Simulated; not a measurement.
# Si47C47P at 3 levels of theory: results, times and hardware

The system is a supercell of composition Si47C47P with a charge of −2 per cell. A run at the HSE06 level (95 atoms, 1×1×1 shifted k mesh) finished in 2.3 min, on 8 threads of an AMD EPYC 9R45 (Zen 5), building on an earlier run. Every run below took under five minutes.

Cell: 95 atoms, edges of 10.718, 10.718 and 10.129 Å, angles of 90°, 90° and 120°, 10.61 Å³ per atom. Single points with forces, computed with an electronic-structure code. Settings: a 1×1×1 shifted k mesh; spin-polarised; total moment held. Each run used 8 threads of an AMD EPYC 9R45 (Zen 5).

| Method | Basis | Gap (eV) | Largest force (eV/Å) | Net moment (μB) | Wall time | Notes |
| --- | --- | --- | --- | --- | --- | --- |
| PBE | PAW (an earlier set), 420 eV | 0.27 | 0.010 | 1.00 | 3.7 s | started from an earlier run |
| r²SCAN | PAW (an earlier set), 500 eV | 0.49 | 0.431 | 1.00 | 17 s |  |
| HSE06 | PAW (an earlier set), 420 eV | – | 0.282 | – | 2.3 min | started from an earlier run; also populations, field gradients and analysis of states |

No ratio to PBE is drawn for r²SCAN or HSE06, since the runs differ in settings. At one k point in this cell, the results of HSE06 may be off.

The HSE06 run was launched with `dft run input.yaml --threads 8 --pin off --max-ram 19783MiB --backend cpu --events-out ev --progress --plain --runs-dir out`.

Each time is the wall time of a single run on a shared host, where other jobs can slow it. The program was a development build of December 2026, and later builds may differ in speed. With spin, its times can include a search for a lower state. Gaps lie between the cell's highest filled and lowest empty level on the k mesh. The results hold for the settings shown, and need not be converged.
